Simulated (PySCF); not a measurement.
# C8H12 at 3 levels of theory: results, times and hardware

C8H12 (SMILES CC1=CCCC(C)=C1) has 20 atoms, and is taken here as neutral and with spin multiplicity 1. An NMR calculation at the PBE0/pcSseg-1 level (196 basis functions) took 26 s in PySCF, on 1 thread of an Arm Neoverse V2. Every run below took under a minute.

Neighbour distances: C–C 1.33 to 1.53 Å, C–H 1.08 to 1.10 Å. NMR calculations with field gradients, run with PySCF 2.14.0 (with in-house routines). Settings: density fitting. Hardware for each run: 1 thread of an Arm Neoverse V2.

| Method | Basis | Mean C shielding (ppm) | Mean H shielding (ppm) | HOMO–LUMO gap (eV) | Wall time | Notes |
| --- | --- | --- | --- | --- | --- | --- |
| OPBE | 6-311G** (216 functions) | 114.6 | 29.34 | 3.59 | 49 s | also a triplet excitation |
| PBE0 | pcSseg-1 (196 functions) | 106.0 | 29.11 | 5.49 | 26 s |  |
| WP04 | 6-31++G** (216 functions) | 113.4 | 29.67 | 4.55 | 39 s | also a triplet excitation and fields on a grid |

No ratio to OPBE/6-311G** is drawn for PBE0/pcSseg-1 or WP04/6-31++G**, since the runs differ in settings.

Each time is the wall time of a single run on a shared host, where other jobs can slow it. The results hold for the settings shown, and need not be converged.
